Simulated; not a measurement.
# What PBE and CCSD(T) cost for C4H14O4SiZn

C4H14O4SiZn has 24 atoms, and is taken here as neutral and with spin multiplicity 1. A run at the CCSD(T)/def2-TZVP level (399 basis functions) needed 46 s, on one NVIDIA H100 GPU and 4 threads of an AMD EPYC 7R13 (Zen 3). Every run below took under a minute.

Neighbour distances include: Zn–O 2.24 to 2.30 Å, Zn–C 1.96 to 2.16 Å, Si–O 1.62 to 1.69 Å, C–C 1.53 Å. The geometry comes from a search for a transition state. Single points, computed with an electronic-structure code. Each run used one NVIDIA H100 GPU and 4 threads of an AMD EPYC 7R13 (Zen 3).

| Method | Basis | Energy (hartree) | Dipole (D) | Wall time | Notes |
| --- | --- | --- | --- | --- | --- |
| LDA | def2-TZVPP | −2523.33183 | 1.09 | 3.3 s | also forces |
| PBE-D4 | def2-TZVPP | −2530.08763 | 1.08 | 3.0 s | also forces |
| B97M-V | def2-TZVPP | −2530.51323 | 1.07 | 4.8 s | also forces |
| r²SCAN-D4 | def2-TZVPP | −2530.76176 | 1.12 | 3.9 s | also forces |
| B3LYP-D4 | def2-TZVPP | −2531.14469 | 1.06 | 4.5 s | also forces |
| PBE0-D4 | def2-TZVPP | −2530.15886 | 1.08 | 3.5 s | also forces |
| ωB97M-V | def2-TZVPP | −2530.73562 | 1.13 | 6.2 s | also forces |
| PBE-QIDH | def2-TZVPP | −2529.87715 | – | 4.4 s |  |
| MP2 | def2-TZVPP | −2528.84901 | – | 2.8 s |  |
| CCSD(T) | def2-TZVP (399 functions) | −2528.69582 | – | 46 s |  |

No ratio to PBE-D4/def2-TZVPP is drawn for the higher levels, because of different settings or a GPU on a shared host.

Each time is the wall time of a single run on a host shared with other jobs, which makes it rough. Other jobs may have used the GPU too. The program was a development build of December 2026, and later builds may differ in speed. Unless noted, its times include a search for a lower state from other starts. The results hold for the settings shown, and need not be converged.
